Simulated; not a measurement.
# The cost of calculations on In7Ga9N16

The system is a periodic cell of composition In7Ga9N16. A run at the HSE06 level (64 atoms, 1×1×1 k mesh) took 3.8 min, on 7 threads of an Arm Neoverse V2. Every run below took under five minutes.

Cell: 64 atoms, space group P1, edges of 9.416 Å, angles of 90°, 13.04 Å³ per atom. Single points with forces, populations and analysis of states, run with an electronic-structure code. Settings: a 1×1×1 k mesh; no spin polarisation. Hardware for each run: 7 threads of an Arm Neoverse V2.
- r²SCAN (plane waves to 500 eV with PAW): 24 s; gap 0.84 eV, largest force 0.060 eV/Å
- HSE06 (plane waves to 420 eV with PAW): 3.8 min; gap 1.65 eV, largest force 0.135 eV/Å

No cost ratio is given, since the runs differ in settings.

Each time is the wall time of a single run on a shared host, where other jobs can slow it. The program was a development build of December 2026, and later builds may differ in speed. Gaps are read on the k mesh, which can miss the band edges. Results belong to these settings; their convergence is not shown here.
